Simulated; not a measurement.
# LiLa36O54 at 3 levels of theory: results, times and hardware

The system is a supercell of composition LiLa36O54 with a charge of +1 per cell. A run at the HSE06 level (91 atoms, 1×1×1 k mesh) finished in 3.6 min, on 8 threads of an Intel Xeon 6975P-C (Granite Rapids).

Cell: 91 atoms, edges of 11.822, 11.822 and 12.376 Å, angles of 90°, 90° and 120°, 16.46 Å³ per atom. Single points with forces, run with an electronic-structure code. Settings: no spin polarisation. Each one ran with 8 threads of an Intel Xeon 6975P-C (Granite Rapids).

| Method | Basis | k mesh | Gap (eV) | Largest force (eV/Å) | Wall time |
| --- | --- | --- | --- | --- | --- |
| PBE | PAW (an earlier set), 420 eV | 1×1×1 shifted | 3.89 | 0.042 | 15 s |
| r²SCAN | PAW (an earlier set), 500 eV | 1×1×1 | 4.17 | 0.035 | 13 s |
| HSE06 | PAW (an earlier set), 420 eV | 1×1×1 | 5.22 | 0.158 | 3.6 min |

No ratio to PBE is drawn for r²SCAN or HSE06, since the runs differ in settings.

The HSE06 run was launched with `dft run input.yaml --threads 8 --pin off --max-ram 19783MiB --backend cpu --events-out ev --progress --plain --runs-dir out`.

Each time is the wall time of a single run on a shared host, where other jobs can slow it. The program was a development build of December 2026, and later builds may differ in speed. Gaps lie between the cell's highest filled and lowest empty level on the k mesh. The results hold for the settings shown, and need not be converged.
